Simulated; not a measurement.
# Timings for GeSiH4Br2: r²SCAN, CCSD(T) and more

GeSiH4Br2 (SMILES [GeH3][SiH](Br)Br) has 8 atoms, and is taken here as neutral and with spin multiplicity 1. A run at the CCSD(T)/def2-SVP level (134 basis functions) took 51 s, on 2 threads of an Intel Xeon at 2.5 GHz (Skylake/Cascade Lake). Every run below took under a minute.

Neighbour distances: Si–Br 2.23 Å, Ge–Si 2.38 Å, Ge–H 1.54 Å, Si–H 1.49 Å. Single points, computed with an electronic-structure code. Each run used 2 threads of an Intel Xeon at 2.5 GHz (Skylake/Cascade Lake).
- MP2 (def2-TZVPP, 242 functions; 32 frozen orbitals): 20 s; energy −7512.50358 hartree, correlation energy −0.93203 hartree
- CCSD(T) (def2-SVP, 134 functions; 32 frozen orbitals): 51 s; energy −7511.40428 hartree, correlation energy −0.83508 hartree

No cost ratio is given, since the runs differ in settings.

Another geometry was used too. Neighbour distances: Si–Br 2.22 Å, Ge–Si 2.33 Å, Ge–H 1.49 Å, Si–H 1.45 Å. Single point, run with an electronic-structure code. Settings: def2-SVP (134 functions); no search from other starts. r²SCAN-D4 took 5.1 s on 2 threads of an Intel Xeon at 2.5 GHz (Skylake/Cascade Lake). Result: energy −7516.27977 hartree, HOMO–LUMO gap 5.93 eV.

The CCSD(T)/def2-SVP run was launched with `dft run input.yaml --threads 2 --pin off --max-ram 5220MiB --events-out events.jsonl --progress --plain --runs-dir runs`.

Times are wall-clock times, each measured once on a shared host, where other jobs can slow it. The times of the program are those of a development build of December 2026. Unless noted, its times include a search for a lower state from other starts. The results hold for the settings shown, and need not be converged.
